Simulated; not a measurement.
# How long does CAM-B3LYP take for La2Ge3?

The system is a crystal of composition La2Ge3. A run at the CAM-B3LYP level (5 atoms, 6×6×6 k mesh) needed 8.0 min, on 8 threads of an Arm Neoverse V1.

Starting cell: 5 atoms, space group Imm2, edges of 7.930 Å, angles of 149.6°, 148.1° and 44.6°, 26.54 Å³ per atom. Relaxations at fixed volume, computed with an electronic-structure code. Settings: a 10×10×10 k mesh.

| Method | Basis | Gap (eV) | Wall time | Hardware | Notes |
| --- | --- | --- | --- | --- | --- |
| PBE+SOC | fully relativistic PAW, 420 eV | none | 12 min | 4 threads, Arm Neoverse V1 | noncollinear spin; also populations |
| r²SCAN | PAW, 500 eV | none | 2.3 min | 4 threads, Intel Xeon Platinum 8581C (Emerald Rapids) | no spin polarisation |

No cost ratio is given, since the runs differ in hardware and settings.

Another cell: 5 atoms, space group Imm2, edges of 7.923 Å, angles of 149.6°, 148.2° and 44.5°, 26.42 Å³ per atom. Single points with forces, stress and populations, computed with an electronic-structure code. Settings: plane waves to 420 eV with PAW; a 6×6×6 k mesh; no spin polarisation. Hardware for each run: 8 threads of an Arm Neoverse V1.

| Method | Gap (eV) | Pressure (GPa) | Largest force (eV/Å) | Wall time | Notes |
| --- | --- | --- | --- | --- | --- |
| PBE | none | 0.2 | 0.026 | 6.0 s | also fields on a grid |
| CAM-B3LYP | none | 0.2 | 0.362 | 8.0 min | also DOS |

No ratio is drawn from the two times, since the runs differ in settings.

The CAM-B3LYP run was launched with `dft run input.yaml --threads 8 --pin off --max-ram 12288MiB --backend cpu --events-out ev --progress --plain --runs-dir out`.

Each time is the wall time of a single run on a shared host, where other jobs can slow it. The program was a development build of December 2026, and later builds may differ in speed. With spin, its times can include a search for a lower state. The results hold for the settings shown, and need not be converged.
